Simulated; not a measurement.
# C100 at 3 levels of theory: results, times and hardware

The system is a slab of composition C100. A run at the r²SCAN level (100 atoms, 2×2×1 k mesh) finished in 27 s, on 8 threads of an Intel Xeon 6975P-C (Granite Rapids). Every run below took under a minute.

Cell: 100 atoms, edges of 12.300, 12.300 and 21.350 Å, angles of 90°, 90° and 120°. Single points with forces, computed with an electronic-structure code. Settings: a 2×2×1 k mesh; no spin polarisation. Hardware for each run: 8 threads of an Intel Xeon 6975P-C (Granite Rapids).

| Method | Basis | Gap (eV) | Largest force (eV/Å) | Wall time |
| --- | --- | --- | --- | --- |
| LDA | PAW, 420 eV | 1.61 | 0.007 | 14 s |
| PBE | PAW, 420 eV | 1.63 | 0.066 | 14 s |
| r²SCAN | PAW, 500 eV | 1.74 | 0.030 | 27 s |

No ratio to PBE is drawn for r²SCAN, since the runs differ in settings.

The r²SCAN run was launched with `dft run input.yaml --threads 8 --pin off --max-ram 24576MiB --backend cpu --events-out ev --progress --plain --runs-dir out`.

Each time is the wall time of a single run on a shared host, where other jobs can slow it. The times of the program are those of a development build of December 2026. Gaps lie between the cell's highest filled and lowest empty level on the k mesh. The results hold for the settings shown, and need not be converged.
